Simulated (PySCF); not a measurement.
# Timings for C6H7FN: r²SCAN and ωB97X

C6H7FN (SMILES NC1=CC(F)=CC[CH+]1) has 15 atoms, and is taken here with a charge of +1 and with spin multiplicity 1. A run at the ωB97X-D3(BJ)/def2-TZVP level (290 basis functions) needed 18 s in PySCF, on 1 thread of an Intel Xeon 6975P-C (Granite Rapids). Every run below took under a minute.

Neighbour distances include: C–F 1.31 Å, C–N 1.35 Å, C–C 1.37 to 1.45 Å, N–H 1.01 Å. Single points, computed with PySCF 2.14.0 (with in-house routines). Settings: density fitting. Each run used 1 thread of an Intel Xeon 6975P-C (Granite Rapids).

| Method | Basis | Energy (hartree) | HOMO–LUMO gap (eV) | Wall time | Notes |
| --- | --- | --- | --- | --- | --- |
| r²SCAN-D3(BJ) | ma-def2-SVP (179 functions) | −386.66667 | 1.55 | 24 s |  |
| ωB97X-D3(BJ) | def2-TZVP (290 functions) | −387.49393 | 7.09 | 18 s | continuum solvent, chloroform |

No ratio is drawn from the two times, since the runs differ in settings.

Times are wall-clock times, each measured once on a host shared with other jobs, which makes it rough. Results belong to these settings; their convergence is not shown here.
